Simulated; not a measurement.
# The cost of calculations on SnSiNH7O3

SnSiNH7O3 (SMILES N[SiH](O)[Sn-]([OH])[OH2+]) has 13 atoms, and is taken here as neutral and with spin multiplicity 1. A run at the CCSD(T)/def2-SVP level (135 basis functions) needed 21 s, on 2 threads of an AMD EPYC 9R45 (Zen 5).

Neighbour distances include: Sn–Si 2.71 Å, Sn–O 2.11 to 2.32 Å, Si–O 1.66 Å, Si–N 1.81 Å. Single points, computed with an electronic-structure code. Settings: core potential. Each one ran with 2 threads of an AMD EPYC 9R45 (Zen 5).

| Method | Basis | Energy (hartree) | Correlation energy (hartree) | HOMO–LUMO gap (eV) | Dipole (D) | Wall time | Notes |
| --- | --- | --- | --- | --- | --- | --- | --- |
| PBE0 | def2-SVPD (201 functions) | −787.85348 | – | 4.50 | 1.69 | 4.8 s | also forces |
| MP2 | def2-TZVPP (314 functions) | −787.06123 | −1.41705 | – | – | 7.2 s | 13 frozen orbitals |
| CCSD(T) | def2-SVP (135 functions) | −786.20585 | −1.03175 | – | – | 21 s | 13 frozen orbitals |

No ratio to PBE0/def2-SVPD is drawn for MP2/def2-TZVPP or CCSD(T)/def2-SVP, since the runs differ in settings.

Another geometry was used too. Neighbour distances include: Sn–Si 2.66 Å, Sn–O 2.09 to 2.50 Å, Si–O 1.64 Å, Si–N 1.80 Å. Single point, run with an electronic-structure code. Settings: def2-SVP (135 functions); no search from other starts; core potential. r²SCAN-D4 took 1.2 s on 2 threads of an AMD EPYC 9R45 (Zen 5). Result: energy −788.13603 hartree.

The CCSD(T)/def2-SVP run was launched with `dft run input.yaml --threads 2 --pin off --max-ram 4350MiB --events-out events.jsonl --progress --plain --runs-dir runs`.

Times are wall-clock times, each measured once on a shared host, where other jobs can slow it. The times of the program are those of a development build of December 2026. Unless noted, its times include a search for a lower state from other starts. The results hold for the settings shown, and need not be converged.
